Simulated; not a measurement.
What HF and r²SCAN cost for CH4NZn

CH4NZn has 7 atoms, and is taken here as neutral and with spin multiplicity 2. A run at the r²SCAN-D4/def2-SVP level (79 basis functions) finished in 4.5 s, on 1 thread of an Arm Neoverse V1. Every run below took under ten seconds.

Neighbour distances include: Zn–N 2.32 Å, Zn–C 2.23 Å, C–N 1.23 Å, Zn–H 1.50 to 1.53 Å. Single points, computed with an electronic-structure code. Settings: unrestricted. Each run used 1 thread of an Arm Neoverse V1.

Method     Basis                    Energy (hartree)  Wall time  Notes
r²SCAN-D4  def2-SVP (79 functions)  −1874.11940       4.5 s      no search from other starts
HF         STO-3G (32 functions)    −1850.76219       3.3 s

No ratio is drawn from the two times, since the runs differ in settings. ⟨S²⟩ of the unrestricted determinant reaches 1.92, against 0.75 for a pure spin state.

The r²SCAN-D4/def2-SVP run was launched with:
    dft run input.yaml --threads 1 --pin off --max-ram 2610MiB --events-out events.jsonl --progress --plain --runs-dir runs

Times are wall-clock times, each measured once on a shared host, where other jobs can slow it. The times of the program are those of a development build of December 2026. Unless noted, its times include a search for a lower state from other starts. Results belong to these settings; their convergence is not shown here.
